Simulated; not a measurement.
# How long does CCSD(T) take for C4H14NNbO4?

C4H14NNbO4 has 24 atoms, and is taken here as neutral and with spin multiplicity 1. A run at the CCSD(T)/def2-TZVP level (394 basis functions) needed 48 s, on one NVIDIA H100 GPU and 4 threads of an AMD EPYC 7R13 (Zen 3). Every run below took under a minute.

Neighbour distances include: Nb–O 1.90 Å, Nb–N 1.99 Å, C–O 1.38 to 1.39 Å, N–H 1.02 Å. Single points, computed with an electronic-structure code. Settings: core potential. Each one ran with one NVIDIA H100 GPU and 4 threads of an AMD EPYC 7R13 (Zen 3).

| Method | Basis | Energy (hartree) | Dipole (D) | Wall time | Notes |
| --- | --- | --- | --- | --- | --- |
| LDA | def2-TZVPP | −569.69978 | 1.68 | 3.4 s | also forces |
| PBE-D4 | def2-TZVPP | −573.33829 | 1.58 | 4.1 s | also forces |
| B97M-V | def2-TZVPP | −573.81151 | 1.54 | 5.7 s | also forces |
| r²SCAN-D4 | def2-TZVPP | −573.66569 | 1.60 | 3.6 s | also forces |
| B3LYP-D4 | def2-TZVPP | −573.96053 | 1.64 | 2.3 s | also forces |
| PBE0-D4 | def2-TZVPP | −573.30910 | 1.66 | 2.9 s | also forces |
| ωB97M-V | def2-TZVPP | −573.58975 | 1.64 | 4.8 s | also forces |
| B2PLYP | def2-TZVPP | −573.42289 | – | 3.9 s |  |
| MP2 | def2-TZVPP | −572.62572 | – | 3.2 s |  |
| CCSD(T) | def2-TZVP (394 functions) | −572.65267 | – | 48 s |  |

No ratio to PBE-D4/def2-TZVPP is drawn for the higher levels, because of different settings or a GPU on a shared host.

Times are wall-clock times, each measured once on a shared host, where other jobs can slow it. Other jobs may have used the GPU too. The times of the program are those of a development build of December 2026. Unless noted, its times include a search for a lower state from other starts. The results hold for the settings shown, and need not be converged.
